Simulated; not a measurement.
# Timings for C4H5BrClF: HF and r²SCAN

C4H5BrClF (SMILES CCC(F)=C(Cl)Br) has 12 atoms, and is taken here as neutral and with spin multiplicity 1. A run at the r²SCAN-D4/def2-SVP level (145 basis functions) finished in 1.4 s, on 4 threads of an Intel Xeon Platinum 8375C (Ice Lake). Every run below took under ten seconds.

Neighbour distances include: C–Br 1.90 Å, C–Cl 1.72 Å, C–F 1.35 Å, C–C 1.33 to 1.53 Å. Single points, run with an electronic-structure code. Hardware for each run: 4 threads of an Intel Xeon Platinum 8375C (Ice Lake).
- r²SCAN-D4 (def2-SVP, 145 functions; no search from other starts): 1.4 s; energy −3288.78604 hartree
- HF (STO-3G, 57 functions): 0.24 s; energy −3249.78984 hartree

No ratio is drawn from the two times, since the runs differ in settings.

The r²SCAN-D4/def2-SVP run was launched with `dft run input.yaml --threads 4 --pin off --max-ram 7830MiB --events-out events.jsonl --progress --plain --runs-dir runs`.

Times are wall-clock times, each measured once on a host shared with other jobs, which makes it rough. The program was a development build of December 2026, and later builds may differ in speed. Unless noted, its times include a search for a lower state from other starts. The results hold for the settings shown, and need not be converged.
